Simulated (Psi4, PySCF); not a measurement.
# What HF and CCSD(T) cost for NOF

NOF has 3 atoms, and is taken here with a charge of −1 and with spin multiplicity 2. A run at the CCSD(T)/jun-cc-pV(T+d)Z level (117 basis functions) finished in 6.4 min in PySCF, on 1 thread of an Arm Neoverse V2.

Neighbour distances: N–F 1.48 Å, N–O 1.13 Å. Single points, computed with PySCF 2.14.0 (with in-house routines). Settings: unrestricted. Each one ran with 1 thread of an Arm Neoverse V2.
- HF (jun-cc-pV(T+d)Z, 117 functions; density fitting): 0.46 s; energy −228.72450 hartree
- PBE0-D3(BJ) (ma-def2-TZVP, 105 functions; density fitting): 1.6 s; energy −229.60000 hartree
- MP2 (jun-cc-pV(T+d)Z, 117 functions; 3 frozen orbitals): 4.0 s; energy −229.41558 hartree, correlation energy −0.69094 hartree
- CCSD(T) (jun-cc-pV(T+d)Z, 117 functions; 3 frozen orbitals): 6.4 min; energy −229.44416 hartree, correlation energy −0.71952 hartree

At the same numerical settings on the same kind of machine, CCSD(T)/jun-cc-pV(T+d)Z took about 96 times as long as MP2/jun-cc-pV(T+d)Z. The highest filled level lies above zero in at least one run, where the extra charge is then held only by the finite basis. MP2/jun-cc-pV(T+d)Z gives 96 % of the correlation energy of CCSD(T)/jun-cc-pV(T+d)Z.

Another geometry was used too. Neighbour distances: N–F 1.49 Å, N–O 1.14 Å. Single point, computed with Psi4 1.11. Settings: 3ZaPa-NR (117 functions); unrestricted; density fitting for correlation. DSD-PBEB95-D2 (3 frozen orbitals) result: energy −229.53280 hartree.

The DSD-PBEB95-D2/3ZaPa-NR run was launched with `psi4 --qcschema fno.json -n 1 --memory 1600MB`.

Times are wall-clock times, each measured once on a host shared with other jobs, which makes it rough. Results belong to these settings; their convergence is not shown here.
